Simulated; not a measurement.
# How long does CCSD(T) take for CH3ClSb?

CH3ClSb has 6 atoms, and is taken here with a charge of +1 and with spin multiplicity 1. A run at the CCSD(T)/def2-SVPD level (103 basis functions) needed 60 s, on 1 thread of an Arm Neoverse V1. Every run below took under five minutes.

Neighbour distances: Sb–Cl 2.36 Å, C–Sb 2.15 Å, C–H 1.09 Å. Single points, computed with an electronic-structure code. Settings: def2-SVPD (103 functions); core potential. Hardware for each run: 1 thread of an Arm Neoverse V1.

| Method | Energy (hartree) | Correlation energy (hartree) | HOMO–LUMO gap (eV) | Wall time | Notes |
| --- | --- | --- | --- | --- | --- |
| PBE | −739.67495 | – | 1.77 | 11 s |  |
| SVWN5 | −737.69144 | – | 1.70 | 7.8 s |  |
| r²SCAN | −739.95597 | – | 2.05 | 21 s |  |
| HF | −737.94945 | – | 9.24 | 5.4 s |  |
| B3LYP | −740.01748 | – | 3.18 | 15 s |  |
| PBE0 | −739.72412 | – | 3.64 | 14 s |  |
| MP2 | −738.34714 | −0.39769 | – | 6.6 s | 10 frozen orbitals |
| CCSD(T) | −738.40168 | −0.45223 | – | 60 s | 10 frozen orbitals |

On like hardware and at like settings, r²SCAN took about 1.9 times as long as PBE, and PBE0 about 1.3 times. No ratio to PBE is drawn for MP2 or CCSD(T), because of different settings or possibly different loads on the hosts. MP2 gives 88 % of the correlation energy of CCSD(T).

The CCSD(T) run was launched with `dft run job.yaml --threads 1 --pin off --max-ram 2610MiB --events-out events.jsonl --progress --plain --runs-dir runs`.

Each time is the wall time of a single run on a host shared with other jobs, which makes it rough. The times of the program are those of a development build of December 2026. Unless noted, its times include a search for a lower state from other starts. Results belong to these settings; their convergence is not shown here.
